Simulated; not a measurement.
# The cost of calculations on C2H6BFSSi

C2H6BFSSi (SMILES FC1([SiH2]S)BC1) has 12 atoms, and is taken here as neutral and with spin multiplicity 1. A run at the CCSD(T)/def2-TZVPP level (292 basis functions) took 6.3 min, on 4 threads of an Arm Neoverse V1.

Neighbour distances include: Si–S 2.13 Å, Si–C 1.87 Å, C–F 1.38 Å, C–C 1.54 Å. Single points, run with an electronic-structure code. Each one ran with 4 threads of an Arm Neoverse V1.

| Method | Basis | Energy (hartree) | Correlation energy (hartree) | HOMO–LUMO gap (eV) | Dipole (D) | Wall time | Notes |
| --- | --- | --- | --- | --- | --- | --- | --- |
| PBE-D4 | def2-TZVPP (292 functions) | −891.70180 | – | 3.09 | 2.14 | 3.8 s | also forces |
| r²SCAN-D4 | def2-TZVPP (292 functions) | −892.10116 | – | 3.66 | 2.30 | 7.5 s | also forces |
| B3LYP-D4 | def2-TZVPP (292 functions) | −892.32049 | – | 4.88 | 2.34 | 8.0 s | also forces |
| PBE0-D4 | def2-TZVPP (292 functions) | −891.77873 | – | 5.32 | – | 5.0 s |  |
| ωB97X-V | def2-TZVPP (292 functions) | −892.09365 | – | 9.89 | – | 12 s |  |
| B2PLYP | def2-TZVPP (292 functions) | −891.85350 | – | – | – | 9.5 s | 14 frozen orbitals |
| MP2 | def2-QZVPP (548 functions) | −890.94662 | −1.04473 | – | – | 36 s | 14 frozen orbitals |
| CCSD(T) | def2-TZVPP (292 functions) | −890.93959 | −1.06677 | – | – | 6.3 min | 14 frozen orbitals |

At the same numerical settings on the same kind of machine, r²SCAN-D4/def2-TZVPP took about 2.0 times as long as PBE-D4/def2-TZVPP, and B3LYP-D4/def2-TZVPP about 2.1 times. No ratio to PBE-D4/def2-TZVPP is drawn for the other higher levels, since the runs differ in settings.

The CCSD(T)/def2-TZVPP run was launched with `dft run in.yaml --threads 4 --pin off --events-out ev --progress --plain --max-ram 10444MiB`.

Times are wall-clock times, each measured once on a shared host, where other jobs can slow it. The program was a development build of December 2026, and later builds may differ in speed. Unless noted, its times include a search for a lower state from other starts. Results belong to these settings; their convergence is not shown here.
